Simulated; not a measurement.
# Timings for SnI4: PBE and PBE0

SnI4 has 5 atoms, and is taken here with a charge of +1 and with spin multiplicity 2. A run at the PBE0-D4/def2-TZVP level (250 basis functions) finished in 9.5 s, on 4 threads of an Intel Xeon 6975P-C (Granite Rapids), building on an earlier run. Every run below took under ten seconds.

Neighbour distances: I–I 3.39 Å, Sn–I 2.62 to 2.76 Å. Single points, computed with an electronic-structure code. Settings: def2-TZVP (250 functions); unrestricted; no search from other starts; core potential; started from an earlier run. Hardware for each run: 4 threads of an Intel Xeon 6975P-C (Granite Rapids).

| Method | Energy (hartree) | Wall time |
| --- | --- | --- |
| PBE-D4 | −1404.97431 | 3.4 s |
| PBE0-D4 | −1405.07538 | 9.5 s |

No cost ratio is given, because of a start from an earlier run.

The PBE0-D4 run was launched with `dft run in.yaml --threads 4 --pin off --events-out ev --progress --plain --max-ram 8704MiB`.

Times are wall-clock times, each measured once on a shared host, where other jobs can slow it. The program was a development build of December 2026, and later builds may differ in speed. Results belong to these settings; their convergence is not shown here.
